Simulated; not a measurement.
How long does CCSDT(Q) take for ZnSi?

ZnSi has 2 atoms, and is taken here as neutral and with spin multiplicity 3, which need not be its ground state. A run at the CCSDT(Q)/def2-SVP level (49 basis functions) took 31 s, on 1 thread of an Intel Xeon 6975P-C (Granite Rapids).

Neighbour distances: Zn–Si 2.39 Å. Single points, run with an electronic-structure code. Settings: def2-SVP (49 functions); unrestricted. Each run used 1 thread of an Intel Xeon 6975P-C (Granite Rapids).

Method    Energy (hartree)  Correlation energy (hartree)  Wall time  Notes
PBE       −2068.01918       –                             1.4 s
revPBE    −2068.25871       –                             1.3 s
r²SCAN    −2068.39251       –                             4.3 s
HF        −2066.32382       –                             2.1 s
B3LYP     −2068.50587       –                             1.3 s
PBE0      −2068.06832       –                             1.4 s
ωB97M-V   −2068.31554       –                             5.5 s
B2PLYP    −2067.97407       –                             2.0 s      14 frozen orbitals
RPA@PBE   −2066.79009       −0.49478                      3.0 s      14 frozen orbitals
CCSD(T)   −2066.67893       −0.35511                      8.5 s      14 frozen orbitals
CCSDT(Q)  −2066.67936       −0.35554                      31 s       14 frozen orbitals

No ratio to PBE is drawn for the higher levels, because of searches for a lower state. ⟨S²⟩ of the unrestricted determinant reaches 2.52, against 2.00 for a pure spin state. CCSDT(Q) lies 0.43 millihartree below CCSD(T). The T1 diagnostic reaches 0.063, so coupled cluster is less dependable here than usual.

The CCSDT(Q) run was launched with:
    dft run in.yaml --threads 1 --pin off --events-out ev --progress --plain --max-ram 2393MiB

Times are wall-clock times, each measured once on a host shared with other jobs, which makes it rough. The program was a development build of December 2026, and later builds may differ in speed. Unless noted, its times include a search for a lower state from other starts. The results hold for the settings shown, and need not be converged.
